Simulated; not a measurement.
# What r²SCAN and PBE0 cost for C4H4BrCl2F

C4H4BrCl2F (SMILES FC(CCl)C(Cl)=CBr) has 12 atoms, and is taken here as neutral and with spin multiplicity 3, which need not be its ground state. A run at the PBE0/def2-SVPD level (230 basis functions) needed 4.8 s, on 4 threads of an AMD EPYC 9R45 (Zen 5). Every run below took under ten seconds.

Neighbour distances include: C–Br 1.87 Å, C–Cl 1.73 to 1.79 Å, C–F 1.38 Å, C–C 1.34 to 1.52 Å. Single point, run with an electronic-structure code. Settings: def2-SVPD (230 functions); unrestricted. PBE0 took 4.8 s on 4 threads of an AMD EPYC 9R45 (Zen 5). Result: energy −3747.43197 hartree.

Another geometry was used too. Neighbour distances include: C–Br 1.87 Å, C–Cl 1.72 to 1.78 Å, C–F 1.37 Å, C–C 1.33 to 1.53 Å. Single point, computed with an electronic-structure code. Settings: def2-SVP (158 functions); unrestricted; no search from other starts. r²SCAN-D4 took 1.6 s on 4 threads of an AMD EPYC 9R45 (Zen 5). Result: energy −3748.07633 hartree.

The PBE0/def2-SVPD run was launched with `dft run input.yaml --threads 4 --pin off --max-ram 7830MiB --events-out events.jsonl --progress --plain --runs-dir runs`.

Times are wall-clock times, each measured once on a shared host, where other jobs can slow it. The times of the program are those of a development build of December 2026. Unless noted, its times include a search for a lower state from other starts. The results hold for the settings shown, and need not be converged.
